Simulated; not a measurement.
# Mo17S35F: results and run times by method

The system is a supercell of composition Mo17S35F with a charge of −2 per cell. A run at the HSE06 level (53 atoms, 1×1×1 shifted k mesh) needed 67 s, on one NVIDIA H100 GPU and 2 threads of an AMD EPYC 7R13 (Zen 3), building on an earlier run. Every run below took under five minutes.

Cell: 53 atoms, edges of 9.367, 9.367 and 12.083 Å, angles of 90°, 90° and 120°, 17.32 Å³ per atom. Single points with forces, computed with an electronic-structure code. Settings: a 1×1×1 shifted k mesh; spin-polarised; total moment held. Each one ran with one NVIDIA H100 GPU and 2 threads of an AMD EPYC 7R13 (Zen 3).

| Method | Basis | Gap (eV) | Largest force (eV/Å) | Net moment (μB) | Wall time | Notes |
| --- | --- | --- | --- | --- | --- | --- |
| LDA | PAW (an earlier set), 420 eV | 0.13 | 0.603 | 1.00 | 6.7 s |  |
| PBE | PAW (an earlier set), 550 eV | 0.20 | 0.012 | 1.00 | 8.4 s |  |
| r²SCAN | PAW (an earlier set), 500 eV | 0.33 | 0.226 | 1.00 | 20 s |  |
| HSE06 | PAW (an earlier set), 420 eV | 0.81 | 0.598 | 1.00 | 67 s | started from an earlier run; also populations, field gradients and analysis of states |

No ratio to PBE is drawn for r²SCAN or HSE06, since the runs differ in settings. From LDA to HSE06 the gap goes from 0.13 to 0.81 eV. At one k point in this cell, the results of HSE06 may be off.

Each time is the wall time of a single run on a shared host, where other jobs can slow it. Other jobs may have used the GPU too. The times of the program are those of a development build of December 2026. With spin, its times can include a search for a lower state. Gaps lie between the cell's highest filled and lowest empty level on the k mesh. The 1×1×1 mesh is coarse, and a denser one would cost more. Some runs may not have reached the lowest state. Results belong to these settings; their convergence is not shown here.
